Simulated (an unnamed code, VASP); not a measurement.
# In2Ga10As12 at 2 levels of theory: results, times and hardware

The system is an interface cell of composition In2Ga10As12. A run at the HSE06 level (24 atoms, 4×4×1 k mesh) finished in 36 s in the unnamed code, on one NVIDIA GB300 GPU and 8 threads of an Arm Neoverse V2.

Cell: 24 atoms, edges of 4.002, 4.002 and 34.781 Å, angles of 90°. Single point with forces, populations and analysis of states, computed with the unnamed code. Settings: plane waves to 420 eV with PAW; a 4×4×1 k mesh; no spin polarisation. HSE06 took 36 s on one NVIDIA GB300 GPU and 8 threads of an Arm Neoverse V2. Result: gap 1.14 eV, largest force 0.021 eV/Å.

The cell is the same as above. Single point with forces and stress, computed with VASP 6.6.1. Settings: plane waves to 400 eV with PAW (As, Ga_d, In_d); a 6×6×1 k mesh; no spin polarisation; PBEsol with 1 MPI rank on an Intel Xeon (Emerald Rapids). Result: gap 0.21 eV.

Each time is the wall time of a single run on a host shared with other jobs, which makes it rough. Other jobs may have used the GPU too. The unnamed code was a development build of December 2026, and later builds may differ in speed. Gaps lie between the cell's highest filled and lowest empty level on the k mesh. The results hold for the settings shown, and need not be converged.
